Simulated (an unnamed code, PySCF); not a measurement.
# Timings for CH4BClFIn: BLYP, CCSD(T) and more

CH4BClFIn (SMILES C[BH][In]([F])[Cl]) has 9 atoms, and is taken here as neutral and with spin multiplicity 1. A run at the CCSD(T)/def2-TZVPP level (241 basis functions) took 76 s in the unnamed code, on 4 threads of an AMD EPYC 9R45 (Zen 5).

Neighbour distances include: In–Cl 2.33 Å, In–F 1.95 Å, In–B 2.25 Å, B–C 1.54 Å. Single points, computed with the unnamed code. Settings: core potential. Hardware for each run: 4 threads of an AMD EPYC 9R45 (Zen 5).

| Method | Basis | Energy (hartree) | Correlation energy (hartree) | HOMO–LUMO gap (eV) | Dipole (D) | Wall time | Notes |
| --- | --- | --- | --- | --- | --- | --- | --- |
| BLYP-D4 | def2-TZVPP (241 functions) | −815.61677 | – | 3.27 | – | 0.90 s |  |
| revPBE-D4 | def2-TZVPP (241 functions) | −815.62171 | – | 3.29 | – | 0.90 s |  |
| B97M-V | def2-TZVPP (241 functions) | −815.55392 | – | 3.87 | – | 3.3 s |  |
| r²SCAN-D4 | def2-TZVPP (241 functions) | −815.65285 | – | 3.84 | 5.57 | 1.9 s | also forces |
| BHLYP-D4 | def2-TZVPP (241 functions) | −815.55001 | – | 7.54 | – | 1.4 s |  |
| HSE06-D4 | def2-TZVPP (241 functions) | −815.34665 | – | 4.64 | – | 1.4 s |  |
| PBE0-D4 | def2-TZVPP (241 functions) | −815.36450 | – | 5.42 | – | 1.3 s |  |
| PBE-QIDH | def2-TZVPP (241 functions) | −815.04944 | – | – | – | 2.5 s | 12 frozen orbitals |
| MP2 | def2-QZVPP (443 functions) | −814.45218 | −1.24313 | – | – | 8.5 s | 12 frozen orbitals |
| RPA@PBE | def2-TZVPP (241 functions) | −814.67379 | −1.55766 | – | – | 3.3 s | 12 frozen orbitals |
| CCSD(T) | def2-TZVPP (241 functions) | −814.24748 | −1.06065 | – | – | 76 s | 12 frozen orbitals |

With matching settings and hardware, PBE-QIDH/def2-TZVPP took about 0.75 times as long as B97M-V/def2-TZVPP, RPA@PBE/def2-TZVPP about as long and CCSD(T)/def2-TZVPP about 23 times. A ratio under one can come from fewer iterations or a quieter host. No ratio to B97M-V/def2-TZVPP is drawn for MP2/def2-QZVPP, since the runs differ in settings.

Another geometry was used too. Neighbour distances include: In–Cl 2.34 Å, In–F 2.02 Å, In–B 2.30 Å, B–C 1.53 Å. Single points with forces, run with PySCF 2.14.0. Settings: core potential. Hardware for each run: 1 thread of an Intel Xeon at 2.7 GHz.

| Method | Basis | Energy (hartree) | Correlation energy (hartree) | HOMO–LUMO gap (eV) | Dipole (D) | Notes |
| --- | --- | --- | --- | --- | --- | --- |
| BLYP | def2-TZVP (204 functions) | −815.59788 | – | 2.88 | 4.78 |  |
| HF | def2-SVP (106 functions) | −812.81396 | – | 10.68 | 4.85 |  |
| PBE0 | def2-SVP (106 functions) | −814.98590 | – | 4.90 | 4.64 |  |
| MP2 | def2-SVP (106 functions) | −813.43671 | −0.62275 | – | – | 12 frozen orbitals |

The CCSD(T)/def2-TZVPP run was launched with `dft run in.yaml --threads 4 --pin off --events-out ev --progress --plain --max-ram 10444MiB`.

Times are wall-clock times, each measured once on a shared host, where other jobs can slow it. The times of the unnamed code are those of a development build of December 2026. Unless noted, its times include a search for a lower state from other starts. Results belong to these settings; their convergence is not shown here.
